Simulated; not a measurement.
# La2CO5: results and run times by method

The system is a crystal of composition La2CO5. A run at the r²SCAN level (16 atoms, 2×7×7 k mesh) took 3.5 min, on 1 thread of an AMD EPYC 7R43 (Zen 3). Every run below took under five minutes.

Cell: 16 atoms, space group Ama2, edges of 15.980, 4.100 and 4.100 Å, angles of 119.2°, 90° and 90°, 14.65 Å³ per atom. Single points with forces and stress, computed with an electronic-structure code. Settings: no spin polarisation.

| Method | Basis | k mesh | Gap (eV) | Pressure (GPa) | Largest force (eV/Å) | Wall time | Hardware | Notes |
| --- | --- | --- | --- | --- | --- | --- | --- | --- |
| PBE | PAW, 420 eV | 1×6×6 | 3.95 | −0.2 | 0.264 | 26 s | 1 thread, Arm Neoverse V2 |  |
| r²SCAN | PAW, 500 eV | 2×7×7 | 4.45 | −2.5 | 0.724 | 3.5 min | 1 thread, AMD EPYC 7R43 (Zen 3) | also populations and field gradients |

No ratio is drawn from the two times, since the runs differ in hardware and settings.

The r²SCAN run was launched with `dft run input.yaml --threads 1 --pin off --max-ram 2560MiB --backend cpu --events-out ev --progress --plain --runs-dir out`.

Times are wall-clock times, each measured once on a host shared with other jobs, which makes it rough. The times of the program are those of a development build of December 2026. Gaps are read on the k mesh, which can miss the band edges. The results hold for the settings shown, and need not be converged.
